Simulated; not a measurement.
# Timings for GeSiPH7: r²SCAN and PBE0

GeSiPH7 (SMILES [SiH3][PH][GeH3]) has 10 atoms, and is taken here as neutral and with spin multiplicity 3, which need not be its ground state. A run at the PBE0/def2-TZVPD level (203 basis functions) needed 18 s, on 2 threads of an Intel Xeon 6975P-C (Granite Rapids). Every run below took under a minute.

Neighbour distances include: Ge–P 2.35 Å, Si–P 2.27 Å, Ge–H 1.55 Å, P–H 1.43 Å. Single point, run with an electronic-structure code. Settings: def2-TZVPD (203 functions); unrestricted. PBE0 took 18 s on 2 threads of an Intel Xeon 6975P-C (Granite Rapids). Result: energy −2711.37282 hartree.

Another geometry was used too. Neighbour distances include: Ge–P 2.29 Å, Si–P 2.24 Å, Ge–H 1.50 to 1.51 Å, P–H 1.39 Å. Single point, run with an electronic-structure code. Settings: def2-SVP (103 functions); unrestricted; no search from other starts. r²SCAN-D4 took 3.0 s on 2 threads of an Intel Xeon 6975P-C (Granite Rapids). Result: energy −2711.32642 hartree.

The PBE0/def2-TZVPD run was launched with `dft run input.yaml --threads 2 --pin off --max-ram 4350MiB --events-out events.jsonl --progress --plain --runs-dir runs`.

Each time is the wall time of a single run on a shared host, where other jobs can slow it. The program was a development build of December 2026, and later builds may differ in speed. Unless noted, its times include a search for a lower state from other starts. Results belong to these settings; their convergence is not shown here.
